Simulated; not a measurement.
C7H7NO: results and run times by method

C7H7NO (SMILES C#CC1CCOC1C#N) has 16 atoms, and is taken here as neutral and with spin multiplicity 1. A run at the CCSD(T)/def2-SVP level (161 basis functions) finished in 35 s, on 2 threads of an Intel Xeon 6975P-C (Granite Rapids). Every run below took under a minute.

Neighbour distances: C–O 1.41 to 1.44 Å, C–N 1.16 Å, C–C 1.21 to 1.56 Å, C–H 1.07 to 1.10 Å. Single points, computed with an electronic-structure code. Each run used 2 threads of an Intel Xeon 6975P-C (Granite Rapids).

Method   Basis                       Energy (hartree)  Correlation energy (hartree)  Wall time  Notes
MP2      def2-TZVPP (377 functions)  −400.05161        −1.53225                      16 s       9 frozen orbitals
CCSD(T)  def2-SVP (161 functions)    −399.42476        −1.35828                      35 s       9 frozen orbitals

No cost ratio is given, since the runs differ in settings.

Another geometry was used too. Neighbour distances: C–O 1.42 Å, C–N 1.14 Å, C–C 1.20 to 1.55 Å, C–H 1.05 to 1.10 Å. Single point, run with an electronic-structure code. Settings: def2-SVP (161 functions); no search from other starts. r²SCAN-D4 took 2.1 s on 2 threads of an Intel Xeon 6975P-C (Granite Rapids). Result: energy −400.29199 hartree, HOMO–LUMO gap 6.20 eV.

The CCSD(T)/def2-SVP run was launched with:
    dft run input.yaml --threads 2 --pin off --max-ram 5220MiB --events-out events.jsonl --progress --plain --runs-dir runs

Times are wall-clock times, each measured once on a shared host, where other jobs can slow it. The times of the program are those of a development build of December 2026. Unless noted, its times include a search for a lower state from other starts. The results hold for the settings shown, and need not be converged.
